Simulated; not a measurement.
# Timings for CH5AlBrGa: LDA, CCSD(T) and more

CH5AlBrGa (SMILES [CH3][Al]([GaH2])[Br]) has 9 atoms, and is taken here as neutral and with spin multiplicity 1. A run at the CCSD(T)/def2-TZVPP level (239 basis functions) took 3.1 s, on one NVIDIA H100 GPU and 2 threads of an AMD EPYC 7R13 (Zen 3). Every run below took under a minute.

Neighbour distances include: Al–Br 2.29 Å, Ga–Al 2.51 Å, Al–C 1.95 Å, Ga–H 1.58 Å. Single points, run with an electronic-structure code.

| Method | Basis | Energy (hartree) | Correlation energy (hartree) | HOMO–LUMO gap (eV) | Dipole (D) | Wall time | Hardware | Notes |
| --- | --- | --- | --- | --- | --- | --- | --- | --- |
| LDA | def2-TZVPP (239 functions) | −4774.59358 | – | 2.82 | – | 2.3 s | 2 threads, AMD EPYC 7R13 (Zen 3) |  |
| revPBE-D4 | def2-TZVPP (239 functions) | −4782.22767 | – | 3.04 | – | 3.3 s | 2 threads, AMD EPYC 7R13 (Zen 3) |  |
| B97M-V | def2-TZVPP (239 functions) | −4781.75363 | – | 3.30 | – | 14 s | 2 threads, AMD EPYC 7R13 (Zen 3) |  |
| r²SCAN-D4 | def2-TZVPP (239 functions) | −4782.56158 | – | 3.42 | 2.01 | 7.0 s | 2 threads, AMD EPYC 7R13 (Zen 3) | also forces |
| HSE06-D4 | def2-TZVPP (239 functions) | −4781.92256 | – | 4.02 | – | 7.0 s | 2 threads, AMD EPYC 7R13 (Zen 3) |  |
| PBE0-D4 | def2-TZVPP (239 functions) | −4781.92786 | – | 4.77 | – | 6.0 s | 2 threads, AMD EPYC 7R13 (Zen 3) |  |
| ωB97X-V | def2-TZVPP (239 functions) | −4782.17389 | – | 8.87 | – | 13 s | 2 threads, AMD EPYC 7R13 (Zen 3) |  |
| PBE-QIDH | def2-TZVPP (239 functions) | −4781.18105 | – | – | – | 11 s | 2 threads, AMD EPYC 7R13 (Zen 3) | 24 frozen orbitals |
| MP2 | def2-QZVPP (455 functions) | −4779.88995 | −1.33751 | – | – | 4.3 s | 1 × NVIDIA H100 + 2 threads, AMD EPYC 7R13 (Zen 3) | 24 frozen orbitals |
| RPA@PBE | def2-TZVPP (239 functions) | −4779.61293 | −1.22658 | – | – | 7.5 s | 2 threads, AMD EPYC 7R13 (Zen 3) | 24 frozen orbitals |
| CCSD(T) | def2-TZVPP (239 functions) | −4779.27091 | −0.81707 | – | – | 3.1 s | 1 × NVIDIA H100 + 2 threads, AMD EPYC 7R13 (Zen 3) | 24 frozen orbitals |

At the same numerical settings on the same kind of machine, B97M-V/def2-TZVPP took about 4.1 times as long as revPBE-D4/def2-TZVPP, PBE0-D4/def2-TZVPP about 1.8 times and RPA@PBE/def2-TZVPP about 2.3 times. No ratio to revPBE-D4/def2-TZVPP is drawn for some of the others, because of different hardware or settings or possibly different loads on the hosts.

The CCSD(T)/def2-TZVPP run was launched with `dft run in.yaml --threads 2 --pin off --events-out ev --progress --plain --max-ram 22528MiB --backend cuda --devices 0, --max-vram 18GiB`.

Each time is the wall time of a single run on a shared host, where other jobs can slow it. Other jobs may have used the GPU too. The times of the program are those of a development build of December 2026. Unless noted, its times include a search for a lower state from other starts. Results belong to these settings; their convergence is not shown here.
